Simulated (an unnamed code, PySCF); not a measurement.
# Timings for GeClF3: PBE, CCSD(T) and more

GeClF3 has 5 atoms, and is taken here as neutral and with spin multiplicity 1. A run at the CCSD(T)/def2-TZVPP level (183 basis functions) needed 64 s in the unnamed code, on 4 threads of an Arm Neoverse V1, building on an earlier run. Every run below took under five minutes.

Neighbour distances: Ge–Cl 2.12 Å, Ge–F 1.73 Å. Single points, computed with the unnamed code. Settings: no search from other starts; started from an earlier run. Each one ran with 4 threads of an Arm Neoverse V1.

| Method | Basis | Energy (hartree) | Correlation energy (hartree) | HOMO–LUMO gap (eV) | Wall time | Notes |
| --- | --- | --- | --- | --- | --- | --- |
| BLYP-D4 | def2-TZVP (178 functions) | −2837.09141 | – | 5.62 | 1.1 s |  |
| PBE-D4 | def2-TZVP (178 functions) | −2836.26756 | – | 5.75 | 1.2 s |  |
| r²SCAN-D4 | def2-TZVP (178 functions) | −2836.88940 | – | 6.48 | 2.7 s |  |
| HF | def2-TZVP (178 functions) | −2833.49864 | – | 16.26 | 1.2 s |  |
| B3LYP-D4 | def2-TZVP (178 functions) | −2837.10654 | – | 7.71 | 1.6 s |  |
| CAM-B3LYP-D4 | def2-TZVP (178 functions) | −2837.11992 | – | 10.85 | 1.9 s |  |
| PBE0-D4 | def2-TZVP (178 functions) | −2836.34983 | – | 8.39 | 1.6 s |  |
| B2PLYP | def2-TZVP (178 functions) | −2836.39771 | – | – | 3.1 s | 17 frozen orbitals |
| MP2 | def2-TZVP (178 functions) | −2834.67391 | −1.17524 | – | 1.6 s | 17 frozen orbitals |
| RPA@PBE | def2-TZVP (178 functions) | −2835.16990 | −1.75908 | – | 2.5 s | 17 frozen orbitals |
| CCSD(T) | def2-TZVPP (183 functions) | −2834.72284 | −1.22413 | – | 64 s | 17 frozen orbitals |

No ratio to PBE-D4/def2-TZVP is drawn for the higher levels, because of different settings or a start from an earlier run.

Another geometry was used too. Neighbour distances: Ge–Cl 2.09 Å, Ge–F 1.70 Å. Single points, run with PySCF 2.14.0. Settings: def2-TZVPP (183 functions); density fitting. Each one ran with 2 threads of an Arm Neoverse N1.

| Method | Energy (hartree) | HOMO–LUMO gap (eV) | Dipole (D) | Notes |
| --- | --- | --- | --- | --- |
| PBE-D4 | −2836.26641 | 6.23 | 1.15 |  |
| r²SCAN-D4 | −2836.89111 | 6.98 | 1.16 |  |
| PBE0-D4 | −2836.35185 | 8.89 | 1.24 |  |
| PBE-QIDH | −2835.85799 | – | – | 22 frozen orbitals |

The CCSD(T)/def2-TZVPP run was launched with `dft run in.yaml --threads 4 --pin off --events-out ev --progress --plain --max-ram 3916MiB`.

Each time is the wall time of a single run on a host shared with other jobs, which makes it rough. The unnamed code was a development build of December 2026, and later builds may differ in speed. Results belong to these settings; their convergence is not shown here.
